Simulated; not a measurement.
# C6F3O5Tc at 2 levels of theory: results, times and hardware

C6F3O5Tc has 15 atoms, and is taken here with a charge of −1 and with spin multiplicity 2. A run at the r²SCAN-D4/def2-TZVP level (474 basis functions) finished in 3.1 min, on 4 threads of an Intel Xeon at 2.5 GHz, building on an earlier run. Every run below took under five minutes.

Neighbour distances: Tc–C 1.98 to 2.22 Å, C–F 1.37 Å, C–O 1.15 to 1.16 Å. Single points, computed with an electronic-structure code. Settings: def2-TZVP (474 functions); unrestricted; no search from other starts; core potential. Each run used 4 threads of an Intel Xeon at 2.5 GHz.
- PBE-D4: 62 s; energy −984.84287 hartree
- r²SCAN-D4 (started from an earlier run): 3.1 min; energy −985.33004 hartree

No ratio is drawn from the two times, since the runs differ in settings. The highest filled level lies above zero in at least one run, where the extra charge is then held only by the finite basis.

The r²SCAN-D4 run was launched with `dft run in.yaml --threads 4 --pin off --events-out ev --progress --plain --max-ram 9574MiB`.

Times are wall-clock times, each measured once on a host shared with other jobs, which makes it rough. The times of the program are those of a development build of December 2026. Results belong to these settings; their convergence is not shown here.
